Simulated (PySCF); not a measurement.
# Timings for C3H8I: PBE, CCSD(T) and more

C3H8I has 12 atoms, and is taken here with a charge of +1 and with spin multiplicity 1. A run at the CCSD(T)/def2-TZVP level (191 basis functions) needed 7.8 min in PySCF, on 2 threads of an Intel Xeon 6975P-C (Granite Rapids). Every run below took under ten minutes.

Neighbour distances: C–I 2.13 to 2.18 Å, C–C 1.50 Å, C–H 1.09 to 1.10 Å. Single points, run with PySCF 2.14.0. Settings: density fitting; core potential. Each run used 2 threads of an Intel Xeon 6975P-C (Granite Rapids).

| Method | Basis | Energy (hartree) | Correlation energy (hartree) | HOMO–LUMO gap (eV) | Wall time | Notes |
| --- | --- | --- | --- | --- | --- | --- |
| PBE-D4 | def2-TZVPP (255 functions) | −416.41320 | – | 4.55 | 18 s |  |
| SVWN5 | def2-TZVPP (255 functions) | −415.03407 | – | 4.49 | 13 s |  |
| r²SCAN-D4 | def2-TZVPP (255 functions) | −416.62990 | – | 5.02 | 30 s |  |
| B3LYP-D4 | def2-TZVPP (255 functions) | −416.70551 | – | 6.20 | 14 s |  |
| PBE0-D4 | def2-TZVPP (255 functions) | −416.45860 | – | 6.67 | 13 s |  |
| ωB97M-V | def2-TZVPP (255 functions) | −416.48828 | – | 10.88 | 66 s |  |
| B2PLYP | def2-TZVPP (255 functions) | −416.30206 | – | – | 13 s | 7 frozen orbitals |
| MP2 | def2-TZVPP (255 functions) | −415.71177 | −1.03028 | – | 3.6 s | 7 frozen orbitals |
| CCSD(T) | def2-TZVP (191 functions) | −415.73185 | −1.05331 | – | 7.8 min | 7 frozen orbitals |

On like hardware and at like settings, ωB97M-V/def2-TZVPP took about 3.6 times as long as PBE-D4/def2-TZVPP, B2PLYP/def2-TZVPP about 0.72 times and MP2/def2-TZVPP about 0.20 times. A ratio under one can come from fewer iterations or a quieter host. No ratio to PBE-D4/def2-TZVPP is drawn for CCSD(T)/def2-TZVP, since the runs differ in settings.

The CCSD(T)/def2-TZVP run was launched with `python input.py`.

Times are wall-clock times, each measured once on a host shared with other jobs, which makes it rough. The results hold for the settings shown, and need not be converged.
